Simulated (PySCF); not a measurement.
# C4H5ClO2S2Si: results and run times by method

C4H5ClO2S2Si (SMILES O=S(=O)(Cl)c1ccc([SiH3])s1) has 15 atoms, and is taken here as neutral and with spin multiplicity 1. An NMR calculation at the PBE0/pcSseg-1 level (223 basis functions) finished in 48 s in PySCF, on 1 thread of an Intel Xeon Platinum 8488C (Sapphire Rapids). Every run below took under a minute.

Neighbour distances include: S–Cl 2.09 Å, S–O 1.44 Å, C–S 1.72 to 1.74 Å, Si–C 1.88 Å. NMR calculations, computed with PySCF 2.14.0 (with in-house routines). Settings: pcSseg-1 (223 functions); density fitting. Each one ran with 1 thread of an Intel Xeon Platinum 8488C (Sapphire Rapids).
- B97-2: 44 s; mean C shielding 38.8 ppm, mean H shielding 25.63 ppm, HOMO–LUMO gap 5.15 eV
- PBE0 (continuum solvent, cyclohexane): 48 s; mean C shielding 35.6 ppm, mean H shielding 25.38 ppm, HOMO–LUMO gap 5.38 eV

No ratio is drawn from the two times, since the runs differ in settings.

Times are wall-clock times, each measured once on a host shared with other jobs, which makes it rough. The results hold for the settings shown, and need not be converged.
